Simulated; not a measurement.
# What PBEsol and r²SCAN cost for NbI5

The system is a crystal of composition NbI5. A relaxation of cell and atoms at the r²SCAN+rVV10 level (6 atoms, 8×4×4 k mesh) finished in 4.4 min, on 2 threads of an Intel Xeon 6975P-C (Granite Rapids). Every run below took under five minutes.

Starting cell: 6 atoms, space group C2/m, edges of 3.331, 10.796 and 7.050 Å, angles of 61.3°, 76.4° and 90°, 35.69 Å³ per atom. Relaxation of cell and atoms, run with an electronic-structure code. Settings: plane waves to 500 eV with PAW; an 8×4×4 k mesh; no spin polarisation. r²SCAN+rVV10 took 4.4 min on 2 threads of an Intel Xeon 6975P-C (Granite Rapids). Result: relaxed volume 36.92 Å³/atom, no gap.

Starting cell: 6 atoms, space group P1, edges of 3.269, 10.590 and 6.976 Å, angles of 61.8°, 76° and 88.8°, 34.23 Å³ per atom. Relaxation of cell and atoms, computed with an electronic-structure code. Further output: fields on a grid. Settings: plane waves to 420 eV with PAW; a 6×2×4 k mesh; no spin polarisation. PBEsol took 2.1 min on 2 threads of an Intel Xeon 6975P-C (Granite Rapids). Result: relaxed volume 35.59 Å³/atom, no gap.

The r²SCAN+rVV10 run was launched with `dft run input.yaml --threads 2 --pin off --max-ram 2211MiB --backend cpu --events-out ev --progress --plain --runs-dir out`.

Each time is the wall time of a single run on a shared host, where other jobs can slow it. The times of the program are those of a development build of December 2026. Results belong to these settings; their convergence is not shown here.
